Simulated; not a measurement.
# How long does CCSD(T) take for C2H9N3?

C2H9N3 (SMILES CNC(N)N) has 14 atoms, and is taken here as neutral and with spin multiplicity 1. A run at the CCSD(T)/def2-TZVPP level (281 basis functions) needed 91 s, on 4 threads of an Intel Xeon 6975P-C (Granite Rapids).

Neighbour distances: C–N 1.44 to 1.45 Å, N–H 1.01 to 1.02 Å, C–H 1.09 to 1.10 Å. Single points, computed with an electronic-structure code. Each run used 4 threads of an Intel Xeon 6975P-C (Granite Rapids).

| Method | Basis | Energy (hartree) | Correlation energy (hartree) | HOMO–LUMO gap (eV) | Dipole (D) | Wall time | Notes |
| --- | --- | --- | --- | --- | --- | --- | --- |
| LDA | def2-TZVPP (281 functions) | −243.87440 | – | 5.46 | – | 1.1 s |  |
| BLYP-D4 | def2-TZVPP (281 functions) | −245.89136 | – | 5.40 | – | 1.9 s |  |
| B97M-V | def2-TZVPP (281 functions) | −245.94886 | – | 6.16 | – | 6.0 s |  |
| r²SCAN-D4 | def2-TZVPP (281 functions) | −245.83612 | – | 6.51 | 1.12 | 3.7 s | also forces |
| CAM-B3LYP-D4 | def2-TZVPP (281 functions) | −245.86805 | – | 9.95 | – | 3.3 s |  |
| HSE06-D4 | def2-TZVPP (281 functions) | −245.68385 | – | 6.99 | – | 2.8 s |  |
| PBE0-D4 | def2-TZVPP (281 functions) | −245.69806 | – | 7.76 | – | 2.5 s |  |
| B2PLYP | def2-TZVPP (281 functions) | −245.76927 | – | – | – | 3.5 s | 5 frozen orbitals |
| MP2 | def2-QZVPP (555 functions) | −245.48594 | −1.06360 | – | – | 18 s | 5 frozen orbitals |
| RPA@PBE | def2-TZVPP (281 functions) | −245.96730 | −1.60746 | – | – | 4.3 s | 5 frozen orbitals |
| CCSD(T) | def2-TZVPP (281 functions) | −245.48680 | −1.07646 | – | – | 91 s | 5 frozen orbitals |

On like hardware and at like settings, B2PLYP/def2-TZVPP took about 3.3 times as long as LDA/def2-TZVPP, RPA@PBE/def2-TZVPP about 4.1 times and CCSD(T)/def2-TZVPP about 87 times. No ratio to LDA/def2-TZVPP is drawn for r²SCAN-D4/def2-TZVPP or MP2/def2-QZVPP, since the runs differ in settings.

The CCSD(T)/def2-TZVPP run was launched with `dft run in.yaml --threads 4 --pin off --events-out ev --progress --plain --max-ram 10444MiB`.

Each time is the wall time of a single run on a shared host, where other jobs can slow it. The program was a development build of December 2026, and later builds may differ in speed. Unless noted, its times include a search for a lower state from other starts. Results belong to these settings; their convergence is not shown here.
